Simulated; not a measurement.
# The cost of calculations on C3H8Sn

C3H8Sn has 12 atoms, and is taken here with a charge of +1 and with spin multiplicity 2. A run at the PBE0-D4/def2-TZVP level (191 basis functions) took 15 s, on 4 threads of an Intel Xeon at 2.5 GHz, building on an earlier run.

Neighbour distances: Sn–C 2.16 to 2.17 Å, C–C 1.35 Å, Sn–H 1.73 to 1.74 Å, C–H 1.10 to 1.11 Å. Single points, run with an electronic-structure code. Settings: def2-TZVP (191 functions); unrestricted; no search from other starts; core potential; started from an earlier run. Each run used 4 threads of an Intel Xeon at 2.5 GHz.
- PBE-D4: 10 s; energy −332.91250 hartree
- r²SCAN-D4: 15 s; energy −333.08452 hartree
- PBE0-D4: 15 s; energy −332.93332 hartree

No ratio to PBE-D4 is drawn for r²SCAN-D4 or PBE0-D4, because of a start from an earlier run.

The PBE0-D4 run was launched with `dft run in.yaml --threads 4 --pin off --events-out ev --progress --plain --max-ram 3916MiB`.

Each time is the wall time of a single run on a host shared with other jobs, which makes it rough. The times of the program are those of a development build of December 2026. Results belong to these settings; their convergence is not shown here.
